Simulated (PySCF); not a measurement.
# The cost of calculations on C7H4O2

C7H4O2 (SMILES C#Cc1cccoc1=O) has 13 atoms, and is taken here as neutral and with spin multiplicity 1. An NMR calculation at the PBE0/pcSseg-1 level (173 basis functions) took 23 s in PySCF, on 1 thread of an Arm Neoverse V1. Every run below took under a minute.

Neighbour distances: C–O 1.20 to 1.38 Å, C–C 1.20 to 1.46 Å, C–H 1.05 to 1.08 Å. NMR calculations, run with PySCF 2.14.0 (with in-house routines). Settings: density fitting. Each run used 1 thread of an Arm Neoverse V1.

| Method | Basis | Mean C shielding (ppm) | Mean H shielding (ppm) | HOMO–LUMO gap (eV) | Wall time | Notes |
| --- | --- | --- | --- | --- | --- | --- |
| HCTH407 | aug-cc-pVDZ (243 functions) | 78.2 | 25.57 | 2.86 | 57 s |  |
| PBE0 | pcSseg-1 (173 functions) | 60.3 | 25.54 | 4.59 | 23 s | also field gradients and a triplet excitation |

No ratio is drawn from the two times, since the runs differ in settings.

Times are wall-clock times, each measured once on a host shared with other jobs, which makes it rough. The results hold for the settings shown, and need not be converged.
